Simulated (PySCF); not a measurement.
C2H4Au: results and run times by method

C2H4Au has 7 atoms, and is taken here with a charge of +1 and with spin multiplicity 1. A run at the B3LYP-D3(BJ)/def2-TZVP level (126 basis functions) needed 5.7 s in PySCF, on 1 thread of an AMD EPYC 7R43 (Zen 3). Every run below took under a minute.

Neighbour distances: Au–C 2.17 Å, C–C 1.40 Å, C–H 1.10 Å. Single points, run with PySCF 2.14.0 (with in-house routines). Settings: def2-TZVP (126 functions); density fitting; core potential. Each one ran with 1 thread of an AMD EPYC 7R43 (Zen 3).

Method        Energy (hartree)  HOMO–LUMO gap (eV)  Wall time
LDA           −213.14059        3.42                12 s
OPBE          −214.35904        3.76                15 s
TPSS-D3(BJ)   −214.08284        3.67                22 s
HF            −212.62110        11.67               2.0 s
B3LYP-D3(BJ)  −214.14556        5.18                5.7 s
PBE0-D3(BJ)   −213.98550        5.78                5.8 s
ωB97X-D3(BJ)  −214.17097        10.21               6.7 s

At the same numerical settings on the same kind of machine, PBE0-D3(BJ) took about 0.49 times as long as LDA. A ratio under one can come from fewer iterations or a quieter host. No ratio to LDA is drawn for TPSS-D3(BJ), since the runs differ in settings.

Times are wall-clock times, each measured once on a shared host, where other jobs can slow it. The results hold for the settings shown, and need not be converged.
